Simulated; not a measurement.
What PBE and CCSD(T) cost for PHO

PHO has 3 atoms, and is taken here as neutral and with spin multiplicity 3, which need not be its ground state. A run at the CCSD(T)/def2-QZVPP level (157 basis functions) took 11 s, on 4 threads of an Arm Neoverse V1. Every run below took under a minute.

Neighbour distances: P–O 1.63 Å, O–H 0.96 Å. Single points, computed with an electronic-structure code. Settings: unrestricted.

Method    Basis                       Energy (hartree)  Correlation energy (hartree)  Dipole (D)  Wall time  Hardware                                            Notes
PBE       cc-pVDZ (37 functions)      −416.88604        –                             –           0.48 s     1 thread, AMD EPYC 7R13 (Zen 3)
revPBE    cc-pVDZ (37 functions)      −417.03611        –                             –           0.45 s     1 thread, AMD EPYC 7R13 (Zen 3)
r²SCAN    cc-pVDZ (37 functions)      −417.06213        –                             1.70        1.2 s      1 thread, AMD EPYC 7R13 (Zen 3)                     also forces
HF        cc-pVDZ (37 functions)      −416.16383        –                             –           0.21 s     1 thread, AMD EPYC 7R13 (Zen 3)
B3LYP     cc-pVDZ (37 functions)      −417.14092        –                             –           0.69 s     1 thread, AMD EPYC 7R13 (Zen 3)
PBE0      cc-pVDZ (37 functions)      −416.91573        –                             1.66        0.79 s     1 thread, AMD EPYC 7R13 (Zen 3)                     also forces
ωB97M-V   cc-pVDZ (37 functions)      −417.07862        –                             1.63        2.8 s      1 thread, AMD EPYC 7R13 (Zen 3)                     also forces
B2PLYP    cc-pVDZ (37 functions)      −416.92981        –                             –           0.79 s     1 thread, AMD EPYC 7R13 (Zen 3)                     6 frozen orbitals
RPA@PBE   cc-pVDZ (37 functions)      −416.57561        −0.43267                      –           0.66 s     1 thread, AMD EPYC 7R13 (Zen 3)                     6 frozen orbitals
CCSD(T)   cc-pVDZ (37 functions)      −416.45618        −0.29235                      –           1.4 s      1 thread, AMD EPYC 7R13 (Zen 3)                     6 frozen orbitals; also forces
CCSD(T)   def2-QZVPP (157 functions)  −416.62852        −0.40215                      –           11 s       4 threads, Arm Neoverse V1                          6 frozen orbitals
CCSDT(Q)  cc-pVDZ (37 functions)      −416.45754        −0.29370                      –           12 s       1 thread, AMD EPYC 7R13 (Zen 3)                     6 frozen orbitals
CCSDTQ    cc-pVDZ (37 functions)      −416.45746        −0.29362                      –           47 s       1 × NVIDIA H100 + 2 threads, AMD EPYC 7R13 (Zen 3)  6 frozen orbitals

No ratio to PBE/cc-pVDZ is drawn for the higher levels, because of different hardware or settings or searches for a lower state. CCSDTQ/cc-pVDZ lies 1.28 millihartree below CCSD(T)/cc-pVDZ.

The CCSD(T)/def2-QZVPP run was launched with:
    dft run in.yaml --threads 4 --pin off --events-out ev --progress --plain --max-ram 9574MiB

Times are wall-clock times, each measured once on a host shared with other jobs, which makes it rough. Other jobs may have used the GPU too. The program was a development build of December 2026, and later builds may differ in speed. Unless noted, its times include a search for a lower state from other starts. The results hold for the settings shown, and need not be converged.
